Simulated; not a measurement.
# The cost of calculations on Au2O

Au2O has 3 atoms, and is taken here with a charge of +1 and with spin multiplicity 4, which need not be its ground state. A run at the PBE0-D4/def2-TZVP level (111 basis functions) took 6.5 s, on 4 threads of an Intel Xeon 6975P-C (Granite Rapids). Every run below took under ten seconds.

Neighbour distances at the start: Au–Au 3.35 Å, Au–O 1.94 Å. Geometry optimisation, run with an electronic-structure code. Settings: def2-TZVP (111 functions); unrestricted; no search from other starts; core potential. r²SCAN-D4 took 8.5 s on 4 threads of an Intel Xeon 6975P-C (Granite Rapids). Result: energy −346.37423 hartree.

The geometry is the same as at the start above. Single point, computed with an electronic-structure code. Settings: def2-TZVP (111 functions); unrestricted; core potential. PBE0-D4 took 6.5 s on 4 threads of an Intel Xeon 6975P-C (Granite Rapids). Result: energy −346.17626 hartree.

The PBE0-D4 run was launched with `dft run in.yaml --threads 4 --pin off --events-out ev --progress --plain --max-ram 3916MiB`.

Each time is the wall time of a single run on a shared host, where other jobs can slow it. The program was a development build of December 2026, and later builds may differ in speed. Unless noted, its times include a search for a lower state from other starts. The results hold for the settings shown, and need not be converged.
